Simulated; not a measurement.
The cost of calculations on C2H8OSn

C2H8OSn (SMILES C[CH](O)[SnH3]) has 12 atoms, and is taken here as neutral and with spin multiplicity 1. A run at the CCSD(T)/def2-TZVPP level (255 basis functions) needed 3.2 min, on 4 threads of an Arm Neoverse V2. Every run below took under five minutes.

Neighbour distances include: Sn–C 2.17 Å, C–O 1.42 Å, C–C 1.51 Å, Sn–H 1.71 Å. Single points, computed with an electronic-structure code. Settings: core potential. Each one ran with 4 threads of an Arm Neoverse V2.

Method     Basis                       Energy (hartree)  Correlation energy (hartree)  HOMO–LUMO gap (eV)  Dipole (D)  Wall time  Notes
PBE-D4     def2-TZVPP (255 functions)  −370.37609        –                             5.84                2.02        2.1 s      also forces
r²SCAN-D4  def2-TZVPP (255 functions)  −370.56438        –                             6.55                2.04        4.0 s      also forces
PBE0-D4    def2-TZVPP (255 functions)  −370.40260        –                             7.88                –           2.4 s
ωB97M-V    def2-TZVPP (255 functions)  −370.44252        –                             11.40               1.98        10 s       also forces
ωB97X-V    def2-TZVPP (255 functions)  −370.50799        –                             11.91               –           7.0 s
B2PLYP     def2-TZVPP (255 functions)  −370.23081        –                             –                   –           4.6 s      7 frozen orbitals
MP2        def2-QZVPP (493 functions)  −369.82424        −1.18993                      –                   –           19 s       7 frozen orbitals
CCSD(T)    def2-TZVPP (255 functions)  −369.62739        −1.00234                      –                   –           3.2 min    7 frozen orbitals

On like hardware and at like settings, r²SCAN-D4/def2-TZVPP took about 1.9 times as long as PBE-D4/def2-TZVPP, and ωB97M-V/def2-TZVPP about 4.8 times. No ratio to PBE-D4/def2-TZVPP is drawn for the other higher levels, since the runs differ in settings.

The CCSD(T)/def2-TZVPP run was launched with:
    dft run in.yaml --threads 4 --pin off --events-out ev --progress --plain --max-ram 10444MiB

Times are wall-clock times, each measured once on a shared host, where other jobs can slow it. The program was a development build of December 2026, and later builds may differ in speed. Unless noted, its times include a search for a lower state from other starts. Results belong to these settings; their convergence is not shown here.
